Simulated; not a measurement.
# What PBE and RPA@PBE cost for Sr4S5

Sr4S5 has 9 atoms, and is taken here with a charge of −1 and with spin multiplicity 2. A run at the RPA@PBE/def2-SVPD level (239 basis functions) finished in 45 s, on 4 threads of an Intel Xeon at 2.5 GHz, building on an earlier run. Every run below took under five minutes.

Neighbour distances: Sr–Sr 3.49 to 3.96 Å, Sr–S 2.74 to 2.98 Å. Single points, run with an electronic-structure code. Settings: unrestricted; no search from other starts; core potential; started from an earlier run. Hardware for each run: 4 threads of an Intel Xeon at 2.5 GHz.
- PBE-D4 (def2-SVPD, 239 functions): 25 s; energy −2112.96592 hartree
- r²SCAN-D4 (def2-TZVPD, 362 functions): 80 s; energy −2114.43239 hartree
- PBE0-D4 (def2-SVPD, 239 functions): 40 s; energy −2113.10992 hartree
- MP2 (def2-SVPD, 239 functions; 25 frozen orbitals): 42 s; energy −2110.18982 hartree, correlation energy −1.12441 hartree
- RPA@PBE (def2-SVPD, 239 functions; 25 frozen orbitals): 45 s; energy −2110.75775 hartree, correlation energy −1.79186 hartree

No ratio to PBE-D4/def2-SVPD is drawn for the higher levels, because of different settings or a start from an earlier run.

The RPA@PBE/def2-SVPD run was launched with `dft run in.yaml --threads 4 --pin off --events-out ev --progress --plain --max-ram 6963MiB`.

Each time is the wall time of a single run on a host shared with other jobs, which makes it rough. The program was a development build of December 2026, and later builds may differ in speed. The results hold for the settings shown, and need not be converged.
